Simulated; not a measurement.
# Ge2H4ClF at 2 levels of theory: results, times and hardware

Ge2H4ClF has 8 atoms, and is taken here as neutral and with spin multiplicity 1. A geometry optimisation at the BHLYP/def2-SVP level (116 basis functions) needed 59 s, on 2 threads of an Arm Neoverse V1. Every run below took under a minute.

Neighbour distances at the start: Ge–Ge 2.40 Å, Ge–Cl 2.22 Å, Ge–F 1.68 Å, Ge–H 1.55 Å. Geometry optimisation, run with an electronic-structure code. Settings: def2-SVP (116 functions). BHLYP took 59 s on 2 threads of an Arm Neoverse V1. Result: energy −4715.70552 hartree, dipole 2.88 D.

Neighbour distances at the start: Ge–Ge 2.40 Å, Ge–Cl 2.22 Å, Ge–F 1.68 Å, Ge–H 1.55 Å. Geometry optimisation, computed with an electronic-structure code. Settings: def2-SVP (116 functions). PBE-D4 took 17 s on 2 threads of an Arm Neoverse V2. Result: energy −4714.86987 hartree, dipole 2.56 D.

The BHLYP run was launched with `dft run input.yaml --threads 2 --pin off --max-ram 3072MiB --backend cpu --events-out ev --progress --plain --runs-dir out`.

Times are wall-clock times, each measured once on a host shared with other jobs, which makes it rough. The program was a development build of December 2026, and later builds may differ in speed. Unless noted, its times include a search for a lower state from other starts. Results belong to these settings; their convergence is not shown here.
